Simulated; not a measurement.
The cost of calculations on CH7NOSSi

CH7NOSSi (SMILES NCO[SiH2]S) has 12 atoms, and is taken here as neutral and with spin multiplicity 1. A run at the CCSD(T)/def2-TZVPP level (275 basis functions) took 4.5 min, on 4 threads of an Arm Neoverse V1.

Neighbour distances include: Si–S 2.12 Å, Si–O 1.64 Å, C–O 1.43 Å, C–N 1.42 Å. Single points, run with an electronic-structure code. Each one ran with 4 threads of an Arm Neoverse V1.

Method      Basis                       Energy (hartree)  Correlation energy (hartree)  HOMO–LUMO gap (eV)  Dipole (D)  Wall time  Notes
LDA         def2-TZVPP (275 functions)  −856.22472        –                             5.57                –           1.6 s
revPBE-D4   def2-TZVPP (275 functions)  −859.97279        –                             5.63                –           2.7 s
B97M-V      def2-TZVPP (275 functions)  −859.92962        –                             6.22                –           13 s
r²SCAN-D4   def2-TZVPP (275 functions)  −859.99345        –                             6.33                1.28        6.5 s      also forces
HSE06-D4    def2-TZVPP (275 functions)  −859.66674        –                             7.09                –           4.4 s
PBE0-D4     def2-TZVPP (275 functions)  −859.69003        –                             7.87                –           4.1 s
r²SCANh-D4  def2-TZVPP (275 functions)  −859.98129        –                             7.16                –           7.5 s
PBE-QIDH    def2-TZVPP (275 functions)  −859.49132        –                             –                   –           7.5 s      13 frozen orbitals
MP2         def2-QZVPP (521 functions)  −858.90833        −0.99402                      –                   –           31 s       13 frozen orbitals
RPA@PBE     def2-TZVPP (275 functions)  −859.34922        −1.52903                      –                   –           7.5 s      13 frozen orbitals
CCSD(T)     def2-TZVPP (275 functions)  −858.89758        −1.01222                      –                   –           4.5 min    13 frozen orbitals

With matching settings and hardware, PBE-QIDH/def2-TZVPP took about 4.6 times as long as LDA/def2-TZVPP, RPA@PBE/def2-TZVPP about 4.6 times and CCSD(T)/def2-TZVPP about 160 times. No ratio to LDA/def2-TZVPP is drawn for r²SCAN-D4/def2-TZVPP or MP2/def2-QZVPP, since the runs differ in settings.

The CCSD(T)/def2-TZVPP run was launched with:
    dft run in.yaml --threads 4 --pin off --events-out ev --progress --plain --max-ram 10444MiB

Each time is the wall time of a single run on a host shared with other jobs, which makes it rough. The times of the program are those of a development build of December 2026. Unless noted, its times include a search for a lower state from other starts. The results hold for the settings shown, and need not be converged.
